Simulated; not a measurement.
# How long does HSE06 take for Cd32HS32?

The system is a supercell of composition Cd32HS32 with a charge of −1 per cell. A run at the HSE06 level (65 atoms, 1×1×1 shifted k mesh) needed 34 s, on one NVIDIA GB200 GPU and 8 threads of an Arm Neoverse V2. Every run below took under a minute.

Cell: 65 atoms, edges of 11.649 Å, angles of 90°, 24.32 Å³ per atom. Single point with forces, populations and analysis of states, run with an electronic-structure code. Settings: plane waves to 420 eV with PAW; a 1×1×1 shifted k mesh; no spin polarisation; symmetry off. HSE06 took 34 s on one NVIDIA GB200 GPU and 8 threads of an Arm Neoverse V2. Result: gap 2.44 eV, largest force 0.079 eV/Å.

Starting cell: 65 atoms, edges of 11.649 Å, angles of 90°, 24.32 Å³ per atom. Its atoms' positions may differ from those above. Relaxation of the atoms, computed with an electronic-structure code. Further output: populations. Settings: plane waves to 420 eV with PAW; a 1×1×1 shifted k mesh; no spin polarisation; symmetry off. PBEsol took 5.0 s on one NVIDIA GB200 GPU and 8 threads of an Arm Neoverse V2. Result: gap 1.43 eV.

The HSE06 run was launched with `dft run in.yaml --threads 8 --pin off --max-ram 118750MiB --runs-dir r --events-out ev --progress --plain --backend cuda --devices 0, --max-vram 170GiB`.

Times are wall-clock times, each measured once on a shared host, where other jobs can slow it. Other jobs may have used the GPU too. The times of the program are those of a development build of December 2026. Gaps lie between the cell's highest filled and lowest empty level on the k mesh. The results hold for the settings shown, and need not be converged.
